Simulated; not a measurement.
# C6H5NS: results and run times by method

C6H5NS (SMILES C#Cc1csc(C)n1) has 13 atoms, and is taken here as neutral and with spin multiplicity 1. A run at the CCSD(T)/def2-SVP level (141 basis functions) finished in 51 s, on 2 threads of an Arm Neoverse V1. Every run below took under a minute.

Neighbour distances: C–S 1.72 to 1.77 Å, C–N 1.30 to 1.38 Å, C–C 1.21 to 1.50 Å, C–H 1.07 to 1.10 Å. Single points, run with an electronic-structure code. Each run used 2 threads of an Arm Neoverse V1.

| Method | Basis | Energy (hartree) | Correlation energy (hartree) | Wall time | Notes |
| --- | --- | --- | --- | --- | --- |
| MP2 | def2-TZVPP (329 functions) | −683.44981 | −1.31299 | 20 s | 12 frozen orbitals |
| CCSD(T) | def2-SVP (141 functions) | −682.84267 | −1.16480 | 51 s | 12 frozen orbitals |

No cost ratio is given, since the runs differ in settings.

Another geometry was used too. Neighbour distances: C–S 1.72 to 1.77 Å, C–N 1.28 to 1.37 Å, C–C 1.20 to 1.48 Å, C–H 1.05 to 1.09 Å. Single point, computed with an electronic-structure code. Settings: def2-SVP (141 functions); no search from other starts. r²SCAN-D4 took 3.6 s on 2 threads of an Arm Neoverse V1. Result: energy −683.99030 hartree, HOMO–LUMO gap 4.09 eV.

The CCSD(T)/def2-SVP run was launched with `dft run input.yaml --threads 2 --pin off --max-ram 5220MiB --events-out events.jsonl --progress --plain --runs-dir runs`.

Times are wall-clock times, each measured once on a host shared with other jobs, which makes it rough. The times of the program are those of a development build of December 2026. Unless noted, its times include a search for a lower state from other starts. Results belong to these settings; their convergence is not shown here.
